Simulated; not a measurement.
# CaMg3S4: results and run times by method

The system is a crystal of composition CaMg3S4. A run at the r²SCAN level (8 atoms, 6×6×6 k mesh) finished in 20 s, on 2 threads of an Arm Neoverse N1.

Cell: 8 atoms, space group I4/mmm, edges of 6.515 Å, angles of 131.3°, 131.3° and 71.4°, 19.11 Å³ per atom. Single points with forces and stress, computed with an electronic-structure code. Settings: a 6×6×6 k mesh; no spin polarisation. Each one ran with 2 threads of an Arm Neoverse N1.

| Method | Basis | Gap (eV) | Pressure (GPa) | Wall time | Notes |
| --- | --- | --- | --- | --- | --- |
| PBE | PAW, 420 eV | 2.44 | 0.9 | 10 s | also bands on a path |
| r²SCAN | PAW, 500 eV | 3.11 | 0.0 | 20 s |  |

No cost ratio is given, since the runs differ in settings.

The r²SCAN run was launched with `dft run input.yaml --threads 2 --pin off --max-ram 3686MiB --backend cpu --events-out ev --progress --plain --runs-dir out`.

Each time is the wall time of a single run on a shared host, where other jobs can slow it. The program was a development build of December 2026, and later builds may differ in speed. Gaps are read on the k mesh, which can miss the band edges. Results belong to these settings; their convergence is not shown here.
